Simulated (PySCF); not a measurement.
C9H10: results and run times by method

C9H10 (SMILES C#CC(C)=C1CCC1=C) has 19 atoms, and is taken here as neutral and with spin multiplicity 1. An NMR calculation at the PBE0/pcSseg-1 level (203 basis functions) took 89 s in PySCF, on 1 thread of an Intel Xeon at 2.5 GHz. Every run below took under five minutes.

Neighbour distances: C–C 1.22 to 1.55 Å, C–H 1.07 to 1.10 Å. TDDFT calculation with polarisability, run with PySCF 2.14.0 (with in-house routines). Settings: def2-SVPD (260 functions); density fitting; continuum solvent, acetonitrile. CAM-B3LYP (6 singlets) took 2.6 min on 1 thread of an Intel Xeon at 2.5 GHz. Result: lowest singlet excitation 4.38 eV, HOMO–LUMO gap 6.96 eV.

The geometry is the same as above. NMR calculation, computed with PySCF 2.14.0 (with in-house routines). Settings: pcSseg-1 (203 functions); density fitting; continuum solvent, cyclohexane. PBE0 took 89 s on 1 thread of an Intel Xeon at 2.5 GHz. Result: mean C shielding 95.0 ppm, mean H shielding 28.10 ppm, HOMO–LUMO gap 4.74 eV.

Each time is the wall time of a single run on a shared host, where other jobs can slow it. Results belong to these settings; their convergence is not shown here.
